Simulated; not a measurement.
# How long does r²SCAN take for CH7BGeSi?

CH7BGeSi (SMILES C[BH][GeH]=[SiH2]) has 11 atoms, and is taken here as neutral and with spin multiplicity 1. A run at the r²SCAN-D4/def2-SVP level (113 basis functions) needed 1.3 s, on 2 threads of an Intel Xeon 6975P-C (Granite Rapids).

Neighbour distances include: Ge–Si 2.27 Å, B–Ge 2.07 Å, B–C 1.57 Å, Ge–H 1.58 Å. Single points, computed with an electronic-structure code. Each one ran with 2 threads of an Intel Xeon 6975P-C (Granite Rapids).
- r²SCAN-D4 (def2-SVP, 113 functions; no search from other starts): 1.3 s; energy −2433.11174 hartree, HOMO–LUMO gap 2.32 eV
- HF (STO-3G, 44 functions): 0.18 s; energy −2403.10408 hartree

No ratio is drawn from the two times, since the runs differ in settings.

The r²SCAN-D4/def2-SVP run was launched with `dft run input.yaml --threads 2 --pin off --max-ram 4350MiB --events-out events.jsonl --progress --plain --runs-dir runs`.

Each time is the wall time of a single run on a host shared with other jobs, which makes it rough. The times of the program are those of a development build of December 2026. Unless noted, its times include a search for a lower state from other starts. The results hold for the settings shown, and need not be converged.
